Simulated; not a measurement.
# What LDA and CCSD(T) cost for C2H6O2Si

C2H6O2Si (SMILES C[SiH](O)C=O) has 11 atoms, and is taken here as neutral and with spin multiplicity 1. A run at the CCSD(T)/def2-TZVPP level (250 basis functions) took 2.0 min, on 4 threads of an Arm Neoverse V2. Every run below took under five minutes.

Neighbour distances include: Si–O 1.64 Å, Si–C 1.86 to 1.93 Å, C–O 1.21 Å, Si–H 1.49 Å. Single points, computed with an electronic-structure code. Each run used 4 threads of an Arm Neoverse V2.

| Method | Basis | Energy (hartree) | Correlation energy (hartree) | HOMO–LUMO gap (eV) | Dipole (D) | Wall time | Notes |
| --- | --- | --- | --- | --- | --- | --- | --- |
| LDA | def2-TZVPP (250 functions) | −516.92427 | – | 2.72 | – | 1.1 s |  |
| revPBE-D4 | def2-TZVPP (250 functions) | −519.79951 | – | 2.90 | – | 1.8 s |  |
| B97M-V | def2-TZVPP (250 functions) | −519.79078 | – | 3.53 | – | 7.5 s |  |
| r²SCAN-D4 | def2-TZVPP (250 functions) | −519.76294 | – | 3.32 | 2.16 | 4.0 s | also forces |
| HSE06-D4 | def2-TZVPP (250 functions) | −519.51563 | – | 4.69 | – | 2.6 s |  |
| PBE0-D4 | def2-TZVPP (250 functions) | −519.53409 | – | 5.49 | – | 2.4 s |  |
| r²SCANh-D4 | def2-TZVPP (250 functions) | −519.74785 | – | 4.30 | – | 4.0 s |  |
| PBE-QIDH | def2-TZVPP (250 functions) | −519.41105 | – | – | – | 4.6 s | 9 frozen orbitals |
| MP2 | def2-QZVPP (478 functions) | −519.05265 | −0.99226 | – | – | 18 s | 9 frozen orbitals |
| RPA@PBE | def2-TZVPP (250 functions) | −519.46994 | −1.49174 | – | – | 4.0 s | 9 frozen orbitals |
| CCSD(T) | def2-TZVPP (250 functions) | −519.03548 | −0.99511 | – | – | 2.0 min | 9 frozen orbitals |

At the same numerical settings on the same kind of machine, PBE-QIDH/def2-TZVPP took about 4.1 times as long as LDA/def2-TZVPP, RPA@PBE/def2-TZVPP about 3.6 times and CCSD(T)/def2-TZVPP about 110 times. No ratio to LDA/def2-TZVPP is drawn for r²SCAN-D4/def2-TZVPP or MP2/def2-QZVPP, since the runs differ in settings.

Neighbour distances at the start include: Si–O 1.68 Å, Si–C 1.88 to 1.95 Å, C–O 1.23 Å, Si–H 1.51 Å. Geometry optimisations, computed with an electronic-structure code.

| Method | Basis | Energy (hartree) | Dipole (D) | Wall time | Hardware |
| --- | --- | --- | --- | --- | --- |
| r²SCAN-D4 | def2-SVP (104 functions) | −519.37593 | 2.27 | 51 s | 1 thread, Arm Neoverse V2 |
| PBE0-D4 | def2-TZVP (197 functions) | −519.53090 | 2.23 | 25 s | 4 threads, Arm Neoverse V2 |

No cost ratio is given, since the runs differ in hardware and settings.

The CCSD(T)/def2-TZVPP run was launched with `dft run in.yaml --threads 4 --pin off --events-out ev --progress --plain --max-ram 10444MiB`.

Each time is the wall time of a single run on a shared host, where other jobs can slow it. The times of the program are those of a development build of December 2026. Unless noted, its times include a search for a lower state from other starts. Results belong to these settings; their convergence is not shown here.
